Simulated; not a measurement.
# Timings for BGeH5: PBE, CCSDT(Q) and more

BGeH5 has 7 atoms, and is taken here with a charge of +1 and with spin multiplicity 4, which need not be its ground state. A run at the CCSDT(Q)/cc-pVDZ level (66 basis functions) took 1.8 min, on 1 thread of an Arm Neoverse V1.

Neighbour distances: B–Ge 2.21 Å, Ge–H 1.54 Å, B–H 1.20 Å. Single points, computed with an electronic-structure code. Settings: unrestricted.

| Method | Basis | Energy (hartree) | Correlation energy (hartree) | Wall time | Hardware | Notes |
| --- | --- | --- | --- | --- | --- | --- |
| PBE | cc-pVDZ (66 functions) | −2103.88229 | – | 6.5 s | 1 thread, Arm Neoverse V1 |  |
| r²SCAN | cc-pVDZ (66 functions) | −2104.22099 | – | 15 s | 1 thread, Arm Neoverse V1 |  |
| HF | cc-pVDZ (66 functions) | −2102.36766 | – | 4.3 s | 1 thread, Arm Neoverse V1 |  |
| B3LYP | cc-pVDZ (66 functions) | −2104.29556 | – | 7.5 s | 1 thread, Arm Neoverse V1 |  |
| HSE06 | cc-pVDZ (66 functions) | −2103.93745 | – | 8.0 s | 1 thread, Arm Neoverse V1 |  |
| ωB97M-V | cc-pVDZ (66 functions) | −2104.07178 | – | 20 s | 1 thread, Arm Neoverse V1 |  |
| PBE-QIDH | cc-pVDZ (66 functions) | −2103.52283 | – | 7.5 s | 1 thread, Arm Neoverse V1 | 15 frozen orbitals |
| MP2 | STO-3G (28 functions) | −2078.56081 | −0.05926 | 0.90 s | 1 thread, Arm Neoverse V1 | 15 frozen orbitals; also forces |
| RPA@PBE | cc-pVDZ (66 functions) | −2102.71604 | −0.38824 | 9.5 s | 1 thread, Arm Neoverse V1 | 15 frozen orbitals |
| CCSD(T) | cc-pVDZ (66 functions) | −2102.57881 | −0.21115 | 20 s | 1 thread, Arm Neoverse V1 | 15 frozen orbitals |
| CCSD(T) | cc-pVTZ (143 functions) | −2102.69591 | −0.24607 | 13 s | 1 × NVIDIA H100 + 2 threads, AMD EPYC 7R13 (Zen 3) | 15 frozen orbitals; also forces |
| CCSDT(Q) | cc-pVDZ (66 functions) | −2102.58160 | −0.21394 | 1.8 min | 1 thread, Arm Neoverse V1 | 15 frozen orbitals |

No ratio to PBE/cc-pVDZ is drawn for the higher levels, because of different hardware or settings or searches for a lower state. CCSDT(Q)/cc-pVDZ lies 2.79 millihartree below CCSD(T)/cc-pVDZ. The T1 diagnostic reaches 0.086, so coupled cluster is less dependable here than usual.

The CCSDT(Q)/cc-pVDZ run was launched with `dft run in.yaml --threads 1 --pin off --events-out ev --progress --plain --max-ram 2393MiB`.

Each time is the wall time of a single run on a shared host, where other jobs can slow it. Other jobs may have used the GPU too. The times of the program are those of a development build of December 2026. Unless noted, its times include a search for a lower state from other starts. Results belong to these settings; their convergence is not shown here.
